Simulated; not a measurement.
# The cost of calculations on C2H2BBr

C2H2BBr (SMILES B#CCBr) has 6 atoms, and is taken here as neutral and with spin multiplicity 1. A run at the CCSD(T)/def2-TZVPP level (169 basis functions) needed 95 s, on 2 threads of an AMD EPYC 7B13 (Zen 3). Every run below took under five minutes.

Neighbour distances: C–Br 1.98 Å, C–C 1.41 Å, B–C 1.41 Å, C–H 1.09 to 1.10 Å. The geometry need not be a minimum. Single points, run with an electronic-structure code. Settings: def2-TZVPP (169 functions). Hardware for each run: 2 threads of an AMD EPYC 7B13 (Zen 3).
- PBE-D4: 3.4 s; energy −2675.69380 hartree
- r²SCAN-D4: 6.5 s; energy −2676.13185 hartree
- B3LYP-D4: 3.4 s; energy −2676.25373 hartree
- PBE0-D4: 3.3 s; energy −2675.77908 hartree, HOMO–LUMO gap 2.05 eV
- ωB97M-V: 19 s; energy −2676.01794 hartree
- CCSD(T) (12 frozen orbitals): 95 s; energy −2674.53926 hartree, correlation energy −0.75997 hartree

On like hardware and at like settings, r²SCAN-D4 took about 1.9 times as long as PBE-D4, ωB97M-V about 5.7 times and CCSD(T) about 28 times. The T1 diagnostic reaches 0.080, so coupled cluster is less dependable here than usual.

The CCSD(T) run was launched with `dft run in.yaml --threads 2 --pin off --events-out ev --progress --plain --max-ram 4352MiB`.

Times are wall-clock times, each measured once on a host shared with other jobs, which makes it rough. The times of the program are those of a development build of December 2026. Unless noted, its times include a search for a lower state from other starts. Results belong to these settings; their convergence is not shown here.
